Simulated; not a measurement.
# The cost of calculations on C3H7Na

C3H7Na (SMILES CC[CH2][Na]) has 11 atoms, and is taken here as neutral and with spin multiplicity 1. A run at the CCSD(T)/def2-SVP level (92 basis functions) needed 9.3 s, on 1 thread of an Arm Neoverse V2. Every run below took under a minute.

Neighbour distances: Na–C 2.34 Å, C–C 1.53 Å, C–H 1.10 to 1.11 Å. Single points, run with an electronic-structure code. Each one ran with 1 thread of an Arm Neoverse V2.
- PBE0 (def2-TZVPD, 209 functions; also forces): 11 s; energy −280.57394 hartree, HOMO–LUMO gap 3.05 eV, dipole 5.33 D
- MP2 (def2-TZVPP, 223 functions; 4 frozen orbitals): 6.0 s; energy −280.24316 hartree, correlation energy −0.72247 hartree
- CCSD(T) (def2-SVP, 92 functions; 4 frozen orbitals): 9.3 s; energy −279.85079 hartree, correlation energy −0.51663 hartree

No ratio to PBE0/def2-TZVPD is drawn for MP2/def2-TZVPP or CCSD(T)/def2-SVP, since the runs differ in settings.

Another geometry was used too. Neighbour distances: Na–C 2.34 Å, C–C 1.52 to 1.53 Å, C–H 1.09 to 1.10 Å. Single point, run with an electronic-structure code. Settings: def2-SVP (92 functions); no search from other starts. r²SCAN-D4 took 2.6 s on 1 thread of an Arm Neoverse V2. Result: energy −280.52514 hartree.

The CCSD(T)/def2-SVP run was launched with `dft run input.yaml --threads 1 --pin off --max-ram 2610MiB --events-out events.jsonl --progress --plain --runs-dir runs`.

Each time is the wall time of a single run on a shared host, where other jobs can slow it. The program was a development build of December 2026, and later builds may differ in speed. Unless noted, its times include a search for a lower state from other starts. Results belong to these settings; their convergence is not shown here.
